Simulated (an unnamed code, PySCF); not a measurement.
# C8H6: results and run times by method

C8H6 (SMILES C#CC1=C(C#C)CC1) has 14 atoms, and is taken here as neutral and with spin multiplicity 1. A TDDFT calculation at the PBE0/def2-SVPD level (208 basis functions) needed 22 s in PySCF, on 1 thread of an Arm Neoverse V2.

Neighbour distances: C–C 1.20 to 1.55 Å, C–H 1.05 to 1.09 Å. TDDFT calculations with polarisability, computed with PySCF 2.14.0 (with in-house routines). Settings: density fitting. Each one ran with 1 thread of an Arm Neoverse V2.

| Method | Basis | Lowest singlet excitation (eV) | HOMO–LUMO gap (eV) | Wall time | Notes |
| --- | --- | --- | --- | --- | --- |
| LDA | 6-31++G** (180 functions) | 4.40 | 3.21 | 19 s | 3 singlets and 5 triplets |
| PBE0 | def2-SVPD (208 functions) | 4.67 | 5.02 | 22 s | 6 singlets and 2 triplets |

No cost ratio is given, since the runs differ in settings.

Neighbour distances: C–C 1.20 to 1.55 Å, C–H 1.05 to 1.09 Å. Single point, computed with the unnamed code. Settings: def2-SVP (142 functions); no search from other starts. r²SCAN-D4 result: energy −307.85868 hartree.

The r²SCAN-D4/def2-SVP run was launched with `dft run input.yaml --threads 4 --pin off --max-ram 7830MiB --events-out events.jsonl --progress --plain --runs-dir runs`.

Each time is the wall time of a single run on a shared host, where other jobs can slow it. Results belong to these settings; their convergence is not shown here.
